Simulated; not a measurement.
# How long does CCSD(T) take for C2H4F2Si?

C2H4F2Si (SMILES FC1C[SiH]1F) has 9 atoms, and is taken here as neutral and with spin multiplicity 1. A run at the CCSD(T)/def2-TZVPP level (222 basis functions) finished in 2.9 min, on 2 threads of an Arm Neoverse V1.

Neighbour distances include: Si–F 1.59 Å, Si–C 1.83 to 1.84 Å, C–F 1.37 Å, C–C 1.55 Å. Single points, run with an electronic-structure code. Hardware for each run: 2 threads of an Arm Neoverse V1.

| Method | Basis | Energy (hartree) | Correlation energy (hartree) | HOMO–LUMO gap (eV) | Dipole (D) | Wall time | Notes |
| --- | --- | --- | --- | --- | --- | --- | --- |
| LDA | def2-TZVPP (222 functions) | −564.77907 | – | 5.02 | – | 1.8 s |  |
| BLYP-D4 | def2-TZVPP (222 functions) | −567.89108 | – | 5.17 | – | 2.9 s |  |
| B97M-V | def2-TZVPP (222 functions) | −567.79111 | – | 5.75 | – | 13 s |  |
| r²SCAN-D4 | def2-TZVPP (222 functions) | −567.78088 | – | 5.79 | 1.11 | 7.5 s | also forces |
| HSE06-D4 | def2-TZVPP (222 functions) | −567.51230 | – | 6.61 | – | 4.3 s |  |
| PBE0-D4 | def2-TZVPP (222 functions) | −567.53181 | – | 7.39 | – | 4.0 s |  |
| ωB97X-V | def2-TZVPP (222 functions) | −567.79897 | – | 11.88 | – | 11 s |  |
| PBE-QIDH | def2-TZVPP (222 functions) | −567.40531 | – | – | – | 7.5 s | 9 frozen orbitals |
| MP2 | def2-QZVPP (418 functions) | −567.05374 | −1.02503 | – | – | 27 s | 9 frozen orbitals |
| RPA@PBE | def2-TZVPP (222 functions) | −567.43912 | −1.49473 | – | – | 7.5 s | 9 frozen orbitals |
| CCSD(T) | def2-TZVPP (222 functions) | −567.01448 | −1.00770 | – | – | 2.9 min | 9 frozen orbitals |

At the same numerical settings on the same kind of machine, PBE-QIDH/def2-TZVPP took about 4.3 times as long as LDA/def2-TZVPP, RPA@PBE/def2-TZVPP about 4.3 times and CCSD(T)/def2-TZVPP about 99 times. No ratio to LDA/def2-TZVPP is drawn for r²SCAN-D4/def2-TZVPP or MP2/def2-QZVPP, since the runs differ in settings.

The CCSD(T)/def2-TZVPP run was launched with `dft run in.yaml --threads 2 --pin off --events-out ev --progress --plain --max-ram 4352MiB`.

Times are wall-clock times, each measured once on a host shared with other jobs, which makes it rough. The program was a development build of December 2026, and later builds may differ in speed. Unless noted, its times include a search for a lower state from other starts. Results belong to these settings; their convergence is not shown here.
